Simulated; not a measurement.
# The cost of calculations on Ga47SiO72

The system is a supercell of composition Ga47SiO72. A run at the r²SCAN level (120 atoms, 1×1×1 shifted k mesh) needed 19 s, on one NVIDIA GB300 GPU and 8 threads of an Arm Neoverse V2. Every run below took under a minute.

Cell: 120 atoms, edges of 12.277, 9.142 and 11.621 Å, angles of 90°, 103.7° and 90°, 10.56 Å³ per atom. Single point with forces, populations and analysis of states, run with an electronic-structure code. Settings: plane waves to 500 eV with PAW; a 1×1×1 shifted k mesh; spin-polarised; symmetry off. r²SCAN took 19 s on one NVIDIA GB300 GPU and 8 threads of an Arm Neoverse V2. Result: no gap, largest force 0.129 eV/Å.

Starting cell: 120 atoms, edges of 12.277, 9.142 and 11.621 Å, angles of 90°, 103.7° and 90°, 10.56 Å³ per atom. Its atoms' positions may differ from those above. Relaxation of the atoms, run with an electronic-structure code. Further output: populations. Settings: plane waves to 420 eV with PAW; a 1×1×1 shifted k mesh; spin-polarised; symmetry off. PBEsol took 11 s on one NVIDIA GB200 GPU and 8 threads of an Arm Neoverse V2. Result: no gap.

The r²SCAN run was launched with `dft run in.yaml --threads 8 --pin off --max-ram 118750MiB --runs-dir r --events-out ev --progress --plain --backend cuda --devices 0,`.

Times are wall-clock times, each measured once on a shared host, where other jobs can slow it. Other jobs may have used the GPU too. The program was a development build of December 2026, and later builds may differ in speed. With spin, its times can include a search for a lower state. The 1×1×1 mesh is coarse, and a denser one would cost more. Some runs may not have reached the lowest state. The results hold for the settings shown, and need not be converged.
